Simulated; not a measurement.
# How long does r²SCAN take for TaTl3P2?

The system is a crystal of composition TaTl3P2. A run at the r²SCAN level (6 atoms, 12×12×4 k mesh) needed 98 s, on 1 thread of an Arm Neoverse N1.

Cell: 6 atoms, space group P-3m1, edges of 3.547, 3.547 and 14.110 Å, angles of 90°, 90° and 120°, 25.62 Å³ per atom. Single points with forces and stress, computed with an electronic-structure code. Settings: a 12×12×4 k mesh; no spin polarisation. Each run used 1 thread of an Arm Neoverse N1.
- PBE (plane waves to 420 eV with PAW; also bands on a path, DOS, Bader charges and populations): 3.4 min; no gap, pressure 0.0 GPa, largest force 0.000 eV/Å
- r²SCAN (plane waves to 500 eV with PAW): 98 s; no gap, pressure −1.1 GPa, largest force 0.111 eV/Å

No ratio is drawn from the two times, since the runs differ in settings.

The r²SCAN run was launched with `dft run input.yaml --threads 1 --pin off --max-ram 2560MiB --backend cpu --events-out ev --progress --plain --runs-dir out`.

Each time is the wall time of a single run on a shared host, where other jobs can slow it. The program was a development build of December 2026, and later builds may differ in speed. Results belong to these settings; their convergence is not shown here.
